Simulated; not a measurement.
# The cost of calculations on Pb3Bi2

The system is a periodic cell of composition Pb3Bi2. A run at the r²SCAN level (5 atoms, 8×6×4 k mesh) finished in 4.7 min, on 1 thread of an Intel Xeon Platinum 8375C (Ice Lake). Every run below took under five minutes.

Cell: 5 atoms, space group P-1, edges of 4.626, 5.064 and 7.827 Å, angles of 94.8°, 101.3° and 89.9°, 35.83 Å³ per atom. Single points with forces, stress, bands on a path, DOS, Bader charges, populations and fields on a grid, run with an electronic-structure code. Settings: an 8×6×4 k mesh; no spin polarisation. Each one ran with 1 thread of an Intel Xeon Platinum 8375C (Ice Lake).

| Method | Basis | Gap (eV) | Pressure (GPa) | Largest force (eV/Å) | Wall time |
| --- | --- | --- | --- | --- | --- |
| PBE | PAW, 420 eV | none | 0.0 | 0.001 | 2.8 min |
| r²SCAN | PAW, 500 eV | none | −1.0 | 0.153 | 4.7 min |

No cost ratio is given, since the runs differ in settings.

The r²SCAN run was launched with `dft run input.yaml --threads 1 --pin off --max-ram 2560MiB --backend cpu --events-out ev --progress --plain --runs-dir out`.

Each time is the wall time of a single run on a shared host, where other jobs can slow it. The program was a development build of December 2026, and later builds may differ in speed. The results hold for the settings shown, and need not be converged.
